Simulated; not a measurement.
# CH6NO2 at 2 levels of theory: results, times and hardware

CH6NO2 (SMILES [NH3+]C(O)O) has 10 atoms, and is taken here with a charge of +1 and with spin multiplicity 3, which need not be its ground state. A run at the PBE0/def2-TZVPD level (208 basis functions) took 13 s, on 2 threads of an Intel Xeon Platinum 8488C (Sapphire Rapids). Every run below took under a minute.

Neighbour distances include: C–O 1.35 to 1.36 Å, C–N 1.53 Å, O–H 0.97 Å, N–H 1.03 Å. Single point, computed with an electronic-structure code. Settings: def2-TZVPD (208 functions); unrestricted. PBE0 took 13 s on 2 threads of an Intel Xeon Platinum 8488C (Sapphire Rapids). Result: energy −246.20480 hartree.

Another geometry was used too. Neighbour distances include: C–O 1.37 Å, C–N 1.51 Å, O–H 0.97 Å, N–H 1.03 Å. Single point, run with an electronic-structure code. Settings: def2-SVP (86 functions); unrestricted; no search from other starts. r²SCAN-D4 took 1.9 s on 2 threads of an Intel Xeon Platinum 8488C (Sapphire Rapids). Result: energy −246.03892 hartree.

The PBE0/def2-TZVPD run was launched with `dft run input.yaml --threads 2 --pin off --max-ram 4350MiB --events-out events.jsonl --progress --plain --runs-dir runs`.

Times are wall-clock times, each measured once on a host shared with other jobs, which makes it rough. The times of the program are those of a development build of December 2026. Unless noted, its times include a search for a lower state from other starts. The results hold for the settings shown, and need not be converged.
